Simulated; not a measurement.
The cost of calculations on C3H9NSi3

C3H9NSi3 (SMILES N#CC(=C[SiH3])[SiH2][SiH3]) has 16 atoms, and is taken here as neutral and with spin multiplicity 1. A run at the r²SCAN-D4/def2-SVP level (155 basis functions) took 1.9 s, on 4 threads of an Arm Neoverse V2. Every run below took under ten seconds.

Neighbour distances include: Si–Si 2.32 Å, Si–C 1.88 to 1.90 Å, C–N 1.15 Å, C–C 1.34 to 1.41 Å. Single points, run with an electronic-structure code. Hardware for each run: 4 threads of an Arm Neoverse V2.

Method     Basis                     Energy (hartree)  Wall time  Notes
r²SCAN-D4  def2-SVP (155 functions)  −1042.31811       1.9 s      no search from other starts
HF         STO-3G (56 functions)     −1027.98144       0.20 s

No ratio is drawn from the two times, since the runs differ in settings.

The r²SCAN-D4/def2-SVP run was launched with:
    dft run input.yaml --threads 4 --pin off --max-ram 7830MiB --events-out events.jsonl --progress --plain --runs-dir runs

Times are wall-clock times, each measured once on a shared host, where other jobs can slow it. The times of the program are those of a development build of December 2026. Unless noted, its times include a search for a lower state from other starts. Results belong to these settings; their convergence is not shown here.
